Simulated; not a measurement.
# How long does CCSD(T) take for CH4NaO?

CH4NaO has 7 atoms, and is taken here with a charge of +1 and with spin multiplicity 1. A run at the CCSD(T)/def2-TZVPP level (150 basis functions) finished in 27 s, on 2 threads of an Arm Neoverse V1. Every run below took under a minute.

Neighbour distances: C–O 1.65 Å, O–H 0.97 Å, C–H 1.11 Å. No bond of normal length joins CH4O and Na, which come within 2.58 Å. Single points, run with an electronic-structure code. Settings: def2-TZVPP (150 functions). Hardware for each run: 2 threads of an Arm Neoverse V1.

| Method | Energy (hartree) | Correlation energy (hartree) | HOMO–LUMO gap (eV) | Wall time | Notes |
| --- | --- | --- | --- | --- | --- |
| PBE-D4 | −277.49584 | – | – | 2.0 s |  |
| r²SCAN-D4 | −277.65259 | – | – | 3.7 s |  |
| B3LYP-D4 | −277.76929 | – | – | 2.6 s |  |
| PBE0-D4 | −277.51346 | – | 3.83 | 2.7 s |  |
| ωB97M-V | −277.67944 | – | – | 8.0 s |  |
| CCSD(T) | −277.28134 | −0.63300 | – | 27 s | 3 frozen orbitals |

On like hardware and at like settings, r²SCAN-D4 took about 1.9 times as long as PBE-D4, ωB97M-V about 4.0 times and CCSD(T) about 14 times.

The CCSD(T) run was launched with `dft run in.yaml --threads 2 --pin off --events-out ev --progress --plain --max-ram 4352MiB`.

Each time is the wall time of a single run on a host shared with other jobs, which makes it rough. The program was a development build of December 2026, and later builds may differ in speed. Unless noted, its times include a search for a lower state from other starts. The results hold for the settings shown, and need not be converged.
